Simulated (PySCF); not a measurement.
# What PBE and HSE06 cost for BrCl

BrCl has 2 atoms, and is taken here as neutral and with spin multiplicity 1. A run at the HSE06/ma-def2-TZVP level (93 basis functions) finished in 2.9 s in PySCF, on 1 thread of an Arm Neoverse V1.

No bond of normal length joins Cl and Br, which come within 2.78 Å. Single points, run with PySCF 2.14.0 (with in-house routines). Settings: ma-def2-TZVP (93 functions); density fitting. Each run used 1 thread of an Arm Neoverse V1.

| Method | Energy (hartree) | HOMO–LUMO gap (eV) | Dipole (D) | Wall time |
| --- | --- | --- | --- | --- |
| BLYP-D3(BJ) | −3034.34092 | 0.48 | 0.84 | 2.6 s |
| PBE-D3(BJ) | −3033.73040 | 0.49 | 0.86 | 2.6 s |
| M06-L | −3034.19513 | 0.86 | 1.28 | 3.7 s |
| HSE06 | −3033.84052 | 1.87 | 0.93 | 2.9 s |
| LC-ωPBE | −3033.79136 | 7.60 | 1.14 | 2.4 s |
| PBE0-D3(BJ) | −3033.83967 | 2.66 | 0.93 | 1.0 s |

No ratio to PBE-D3(BJ) is drawn for the higher levels, because of different settings or a very short run.

Each time is the wall time of a single run on a shared host, where other jobs can slow it. The results hold for the settings shown, and need not be converged.
